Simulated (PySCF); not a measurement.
# Timings for C7H7OPSi: ωB97X-D and PBE0

C7H7OPSi (SMILES [SiH3]c1oc2ccccc2p1) has 17 atoms, and is taken here as neutral and with spin multiplicity 1. An NMR calculation at the PBE0/pcSseg-1 level (219 basis functions) took 39 s in PySCF, on 1 thread of an Arm Neoverse V2. Every run below took under a minute.

Neighbour distances include: C–P 1.71 to 1.80 Å, Si–C 1.88 Å, C–O 1.35 to 1.36 Å, C–C 1.39 to 1.41 Å. NMR calculations, run with PySCF 2.14.0 (with in-house routines). Settings: pcSseg-1 (219 functions); density fitting. Each one ran with 1 thread of an Arm Neoverse V2.

| Method | Mean C shielding (ppm) | Mean H shielding (ppm) | HOMO–LUMO gap (eV) | Wall time | Notes |
| --- | --- | --- | --- | --- | --- |
| PBE0 | 36.3 | 24.65 | 5.02 | 39 s | continuum solvent, chloroform; also field gradients |
| ωB97X-D | 35.1 | 24.91 | 8.35 | 49 s |  |

No cost ratio is given, since the runs differ in settings.

Each time is the wall time of a single run on a shared host, where other jobs can slow it. Results belong to these settings; their convergence is not shown here.
